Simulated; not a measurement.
# Timings for CH8BFSi2: BLYP, CCSD(T) and more

CH8BFSi2 (SMILES F[SiH2]CB[SiH3]) has 13 atoms, and is taken here as neutral and with spin multiplicity 1. A run at the CCSD(T)/def2-TZVPP level (289 basis functions) finished in 4.8 min, on 4 threads of an Arm Neoverse V1. Every run below took under five minutes.

Neighbour distances include: Si–F 1.60 Å, Si–C 1.88 Å, B–Si 2.02 Å, B–C 1.54 Å. Single points, computed with an electronic-structure code. Hardware for each run: 4 threads of an Arm Neoverse V1.

| Method | Basis | Energy (hartree) | Correlation energy (hartree) | HOMO–LUMO gap (eV) | Dipole (D) | Wall time | Notes |
| --- | --- | --- | --- | --- | --- | --- | --- |
| BLYP-D4 | def2-TZVPP (289 functions) | −746.68164 | – | 3.89 | – | 3.0 s |  |
| revPBE-D4 | def2-TZVPP (289 functions) | −746.57053 | – | 3.88 | – | 2.6 s |  |
| B97M-V | def2-TZVPP (289 functions) | −746.55544 | – | 4.36 | – | 14 s |  |
| r²SCAN-D4 | def2-TZVPP (289 functions) | −746.58685 | – | 4.35 | 0.72 | 7.0 s | also forces |
| HSE06-D4 | def2-TZVPP (289 functions) | −746.27733 | – | 5.17 | – | 4.8 s |  |
| LC-ωPBE | def2-TZVPP (289 functions) | −746.44410 | – | 10.93 | – | 3.7 s |  |
| PBE0-D4 | def2-TZVPP (289 functions) | −746.30032 | – | 5.96 | – | 4.2 s |  |
| PBE-QIDH | def2-TZVPP (289 functions) | −746.10339 | – | – | – | 8.0 s | 13 frozen orbitals |
| MP2 | def2-QZVPP (551 functions) | −745.51620 | −0.83447 | – | – | 36 s | 13 frozen orbitals |
| RPA@PBE | def2-TZVPP (289 functions) | −745.94866 | −1.36013 | – | – | 8.0 s | 13 frozen orbitals |
| CCSD(T) | def2-TZVPP (289 functions) | −745.52048 | −0.86499 | – | – | 4.8 min | 13 frozen orbitals |

With matching settings and hardware, PBE-QIDH/def2-TZVPP took about 2.7 times as long as BLYP-D4/def2-TZVPP, RPA@PBE/def2-TZVPP about 2.7 times and CCSD(T)/def2-TZVPP about 95 times. No ratio to BLYP-D4/def2-TZVPP is drawn for r²SCAN-D4/def2-TZVPP or MP2/def2-QZVPP, since the runs differ in settings.

The CCSD(T)/def2-TZVPP run was launched with `dft run in.yaml --threads 4 --pin off --events-out ev --progress --plain --max-ram 10444MiB`.

Times are wall-clock times, each measured once on a host shared with other jobs, which makes it rough. The times of the program are those of a development build of December 2026. Unless noted, its times include a search for a lower state from other starts. The results hold for the settings shown, and need not be converged.
